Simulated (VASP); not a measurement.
# Te: results and run times by method

The system is a periodic cell of composition Te. A run at the r²SCAN level (2 atoms, 11×11×11 k mesh) took 5.7 min in VASP, with 1 MPI rank on an Intel Xeon 6975P-C (Granite Rapids).

Cell: 2 atoms, edges of 5.112 Å, angles of 109.3°, 81.4° and 145°, 35.20 Å³ per atom. Single points with forces and stress, computed with VASP 6.6.1. Settings: no spin polarisation.
- LDA (plane waves to 500 eV with PAW (Te); 20×20×20 mesh): 11 min with 1 MPI rank on an AMD EPYC (Zen 5); no gap, pressure −2.2 GPa
- PBE (plane waves to 520 eV with PAW (Te); 10×10×10 mesh): 2.2 min with 1 MPI rank on an Intel Xeon Platinum 8259CL (Cascade Lake); no gap, pressure 0.6 GPa
- r²SCAN (plane waves to 520 eV with PAW (Te); 11×11×11 mesh): 5.7 min with 1 MPI rank on an Intel Xeon 6975P-C (Granite Rapids); no gap, pressure 0.1 GPa

No ratio to PBE is drawn for r²SCAN, since the runs differ in hardware and settings. The time of r²SCAN includes a first step with PBE, which took 56 s.

Each step of the r²SCAN run was launched with `mpirun -np 1 vasp_std > vasp.out`.

Each time is the wall time of a single run on a shared host, where other jobs can slow it. The results hold for the settings shown, and need not be converged.
